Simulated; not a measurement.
# Timings for Zr3TiO8: PBE, r²SCAN and more

The system is a crystal of composition Zr3TiO8. A run at the r²SCAN level (12 atoms, 6×6×4 k mesh) took 99 s, on 4 threads of an Intel Xeon Platinum 8259CL (Cascade Lake). Every run below took under five minutes.

Cell: 12 atoms, space group C2, edges of 3.998, 3.998 and 10.457 Å, angles of 90.2°, 90.2° and 90.1°, 13.93 Å³ per atom. Single points with forces and stress, computed with an electronic-structure code. Settings: no spin polarisation. Each run used 4 threads of an Intel Xeon Platinum 8259CL (Cascade Lake).
- PBE (plane waves to 420 eV with PAW; 4×4×2 mesh): 3.2 s; gap 2.83 eV, pressure 0.0 GPa, largest force 0.008 eV/Å
- PBEsol (plane waves to 420 eV with PAW; 6×6×4 mesh; also bands on a path, DOS, populations and fields on a grid): 71 s; gap 2.80 eV, pressure −5.0 GPa, largest force 0.145 eV/Å
- r²SCAN (plane waves to 500 eV with PAW; 6×6×4 mesh; also bands on a path, DOS and populations): 99 s; gap 3.19 eV, pressure −3.1 GPa, largest force 0.131 eV/Å

No ratio to PBE is drawn for r²SCAN, since the runs differ in settings.

The r²SCAN run was launched with `dft run input.yaml --threads 4 --pin off --max-ram 8192MiB --backend cpu --events-out ev --progress --plain --runs-dir out`.

Each time is the wall time of a single run on a host shared with other jobs, which makes it rough. The times of the program are those of a development build of December 2026. Gaps are read on the k mesh, which can miss the band edges. Results belong to these settings; their convergence is not shown here.
